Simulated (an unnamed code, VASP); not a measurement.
How long does HSE06 take for In2Se3?

The system is a sheet of composition In2Se3. A run at the HSE06 level (5 atoms, 6×6×1 k mesh) took 32 s in the unnamed code, on 4 threads of an Intel Xeon 6975P-C (Granite Rapids).

Cell: 5 atoms, edges of 3.993, 3.993 and 22.743 Å, angles of 90°, 90° and 120°. Single points, run with the unnamed code. Settings: no spin polarisation. Hardware for each run: 4 threads of an Intel Xeon 6975P-C (Granite Rapids).

Method  Basis                         k mesh   Gap (eV)  Largest force (eV/Å)  Wall time  Notes
PBEsol  PAW (an earlier set), 420 eV  12×12×1  0.84      0.050                 5.6 s      also forces and fields on a grid
r²SCAN  PAW (an earlier set), 500 eV  12×12×1  1.26      0.196                 12 s       also forces and fields on a grid
HSE06   PAW (an earlier set), 420 eV  6×6×1    1.60      –                     32 s       also fields on a grid
PBE0    PAW (an earlier set), 420 eV  6×6×1    2.24      –                     29 s

No ratio to PBEsol is drawn for r²SCAN, HSE06 or PBE0, since the runs differ in settings.

The cell is the same as above. Single points with forces and stress, computed with VASP 6.6.1. Settings: no spin polarisation.

Method  Basis                   k mesh   Gap (eV)  Largest force (eV/Å)  Notes
PBEsol  PAW (In_d, Se), 400 eV  12×12×1  0.83      0.070
r²SCAN  PAW (In_d, Se), 440 eV  12×12×1  1.24      0.204                 also fields on a grid
HSE06   PAW (In_d, Se), 400 eV  6×6×1    1.59      0.277                 also fields on a grid

Another structure of this composition, at the start: 5 atoms, edges of 4.070, 4.070 and 20.750 Å, angles of 90°, 90° and 120°. Relaxations of the atoms and part of the cell, run with the unnamed code. Further output: fields on a grid. Settings: a 12×12×1 k mesh; no spin polarisation. Hardware for each run: 2 threads of an AMD EPYC 7R43 (Zen 3).

Method        Basis                         Gap (eV)  Wall time
PBE           PAW (an earlier set), 420 eV  0.78      4.2 min
r²SCAN+rVV10  PAW (an earlier set), 500 eV  1.22      16 min

No cost ratio is given, since the runs differ in settings.

The HSE06 (unnamed code) run was launched with:
    dft run input.yaml --threads 4 --pin off --max-ram 10240MiB --backend cpu --events-out ev --progress --plain --runs-dir out

Each time is the wall time of a single run on a host shared with other jobs, which makes it rough. The times of the unnamed code are those of a development build of December 2026. Gaps are read on the k mesh, which can miss the band edges. Results belong to these settings; their convergence is not shown here.
